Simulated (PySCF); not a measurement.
# What WP04 and PBE0 cost for C4H11GeNO2

C4H11GeNO2 (SMILES CN=CC[O][GeH2][O]C) has 19 atoms, and is taken here as neutral and with spin multiplicity 1. An NMR calculation at the PBE0/pcSseg-1 level (215 basis functions) needed 2.0 min in PySCF, on 1 thread of an Intel Xeon at 2.5 GHz. Every run below took under five minutes.

Neighbour distances include: Ge–O 1.77 to 1.78 Å, C–O 1.40 Å, C–N 1.26 to 1.44 Å, C–C 1.51 Å. NMR calculations, run with PySCF 2.14.0 (with in-house routines). Settings: pcSseg-1 (215 functions); density fitting. Each one ran with 1 thread of an Intel Xeon at 2.5 GHz.
- PBE0 (continuum solvent, benzene; also field gradients): 2.0 min; mean C shielding 100.1 ppm, mean H shielding 26.86 ppm, HOMO–LUMO gap 7.00 eV
- WP04: 1.7 min; mean C shielding 87.7 ppm, mean H shielding 27.46 ppm, HOMO–LUMO gap 5.89 eV

No ratio is drawn from the two times, since the runs differ in settings.

Times are wall-clock times, each measured once on a host shared with other jobs, which makes it rough. Results belong to these settings; their convergence is not shown here.
